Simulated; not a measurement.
# Timings for Si48H17Cl: PBE, HSE06 and more

The system is a slab of composition Si48H17Cl. A run at the HSE06-D3(BJ) level (66 atoms, 1×1×1 k mesh) took 47 s, on one NVIDIA H100 GPU and 4 threads of an AMD EPYC 7R13 (Zen 3). Every run below took under a minute.

Cell: 66 atoms, edges of 10.862, 10.862 and 23.428 Å, angles of 90°. Single points, run with an electronic-structure code. Settings: a 1×1×1 k mesh; no spin polarisation. Each one ran with one NVIDIA H100 GPU and 4 threads of an AMD EPYC 7R13 (Zen 3).

| Method | Basis | Gap (eV) | Largest force (eV/Å) | Wall time | Notes |
| --- | --- | --- | --- | --- | --- |
| PBE | PAW, 420 eV | 0.49 | 0.372 | 17 s | also forces |
| revPBE-D3(BJ) | PAW, 420 eV | 0.51 | 0.335 | 12 s | also forces |
| r²SCAN | PAW, 500 eV | 0.63 | 0.482 | 17 s | also forces |
| HSE06-D3(BJ) | PAW, 420 eV | 1.00 | – | 47 s |  |

No ratio to PBE is drawn for r²SCAN or HSE06-D3(BJ), since the runs differ in settings. The gap is 0.51 eV wider with HSE06-D3(BJ) than with PBE.

Times are wall-clock times, each measured once on a shared host, where other jobs can slow it. Other jobs may have used the GPU too. The program was a development build of December 2026, and later builds may differ in speed. Gaps lie between the cell's highest filled and lowest empty level on the k mesh. Results belong to these settings; their convergence is not shown here.
